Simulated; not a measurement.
# How long does PBE0 take for C2H8SiZn?

C2H8SiZn (SMILES C[SiH2][CH2][ZnH]) has 12 atoms, and is taken here as neutral and with spin multiplicity 3, which need not be its ground state. A run at the PBE0/def2-TZVPD level (240 basis functions) took 82 s, on 2 threads of an Arm Neoverse V1. Every run below took under five minutes.

Neighbour distances include: Zn–C 1.92 Å, Si–C 1.88 to 1.89 Å, Zn–H 1.54 Å, Si–H 1.50 Å. Single point, run with an electronic-structure code. Settings: def2-TZVPD (240 functions); unrestricted. PBE0 took 82 s on 2 threads of an Arm Neoverse V1. Result: energy −2149.27518 hartree.

Another geometry was used too. Neighbour distances include: Zn–C 2.01 Å, Si–C 1.89 to 1.90 Å, Zn–H 1.54 Å, Si–H 1.47 to 1.48 Å. Single point, run with an electronic-structure code. Settings: def2-SVP (117 functions); unrestricted; no search from other starts. r²SCAN-D4 took 6.3 s on 2 threads of an Arm Neoverse V1. Result: energy −2149.20246 hartree.

The PBE0/def2-TZVPD run was launched with `dft run input.yaml --threads 2 --pin off --max-ram 4350MiB --events-out events.jsonl --progress --plain --runs-dir runs`.

Times are wall-clock times, each measured once on a host shared with other jobs, which makes it rough. The program was a development build of December 2026, and later builds may differ in speed. Unless noted, its times include a search for a lower state from other starts. Results belong to these settings; their convergence is not shown here.
